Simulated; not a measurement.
How long does r²SCAN take for VI2?

The system is a crystal of composition VI2. A relaxation of cell and atoms at the r²SCAN level (3 atoms, 9×9×4 k mesh) needed 5.5 min, on 1 thread of an Arm Neoverse V1. Every run below took under ten minutes.

Starting cell: 3 atoms, space group P-3m1, edges of 4.116, 4.116 and 7.119 Å, angles of 90°, 90° and 120°, 34.82 Å³ per atom. Relaxations of cell and atoms, computed with an electronic-structure code. Further output: populations. Settings: spin-polarised. Each run used 1 thread of an Arm Neoverse V1.

Method      Basis        k mesh   Relaxed volume (Å³/atom)  Gap (eV)  Net moment (μB)  Wall time
PBE-D3(BJ)  PAW, 420 eV  12×12×4  30.71                     1.03      3.00             3.3 min
r²SCAN      PAW, 500 eV  9×9×4    34.35                     2.02      3.00             5.5 min

No ratio is drawn from the two times, since the runs differ in settings.

The r²SCAN run was launched with:
    dft run input.yaml --threads 1 --pin off --max-ram 2560MiB --backend cpu --events-out ev --progress --plain --runs-dir out

Times are wall-clock times, each measured once on a host shared with other jobs, which makes it rough. The times of the program are those of a development build of December 2026. With spin, its times can include a search for a lower state. Gaps are read on the k mesh, which can miss the band edges. Some runs may not have reached the lowest state. The results hold for the settings shown, and need not be converged.
